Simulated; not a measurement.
# SiSbH4F at 11 levels of theory: results, times and hardware

SiSbH4F (SMILES F[SiH2][SbH2]) has 7 atoms, and is taken here as neutral and with spin multiplicity 1. A run at the CCSD(T)/def2-TZVPP level (179 basis functions) finished in 69 s, on 2 threads of an Arm Neoverse V1. Every run below took under five minutes.

Neighbour distances: Si–Sb 2.57 Å, Si–F 1.61 Å, Sb–H 1.71 Å, Si–H 1.48 to 1.49 Å. Single points, computed with an electronic-structure code. Settings: core potential. Each one ran with 2 threads of an Arm Neoverse V1.

| Method | Basis | Energy (hartree) | Correlation energy (hartree) | HOMO–LUMO gap (eV) | Dipole (D) | Wall time | Notes |
| --- | --- | --- | --- | --- | --- | --- | --- |
| LDA | def2-TZVPP (179 functions) | −629.90193 | – | 4.92 | – | 1.1 s |  |
| BLYP-D4 | def2-TZVPP (179 functions) | −632.04363 | – | 4.93 | – | 1.8 s |  |
| B97M-V | def2-TZVPP (179 functions) | −631.98771 | – | 5.27 | – | 9.0 s |  |
| r²SCAN-D4 | def2-TZVPP (179 functions) | −632.12554 | – | 5.45 | 1.09 | 4.9 s | also forces |
| HSE06-D4 | def2-TZVPP (179 functions) | −631.87548 | – | 5.97 | – | 2.8 s |  |
| PBE0-D4 | def2-TZVPP (179 functions) | −631.88862 | – | 6.73 | – | 2.5 s |  |
| r²SCANh-D4 | def2-TZVPP (179 functions) | −632.10615 | – | 6.09 | – | 5.0 s |  |
| B2PLYP | def2-TZVPP (179 functions) | −631.71328 | – | – | – | 5.0 s | 10 frozen orbitals |
| MP2 | def2-QZVPP (329 functions) | −631.09228 | −1.00523 | – | – | 13 s | 10 frozen orbitals |
| RPA@PBE | def2-TZVPP (179 functions) | −631.15278 | −1.13084 | – | – | 4.7 s | 10 frozen orbitals |
| CCSD(T) | def2-TZVPP (179 functions) | −630.84399 | −0.77300 | – | – | 69 s | 10 frozen orbitals |

At the same numerical settings on the same kind of machine, B2PLYP/def2-TZVPP took about 4.5 times as long as LDA/def2-TZVPP, RPA@PBE/def2-TZVPP about 4.3 times and CCSD(T)/def2-TZVPP about 62 times. No ratio to LDA/def2-TZVPP is drawn for r²SCAN-D4/def2-TZVPP or MP2/def2-QZVPP, since the runs differ in settings.

The CCSD(T)/def2-TZVPP run was launched with `dft run in.yaml --threads 2 --pin off --events-out ev --progress --plain --max-ram 4352MiB`.

Times are wall-clock times, each measured once on a host shared with other jobs, which makes it rough. The program was a development build of December 2026, and later builds may differ in speed. Unless noted, its times include a search for a lower state from other starts. The results hold for the settings shown, and need not be converged.
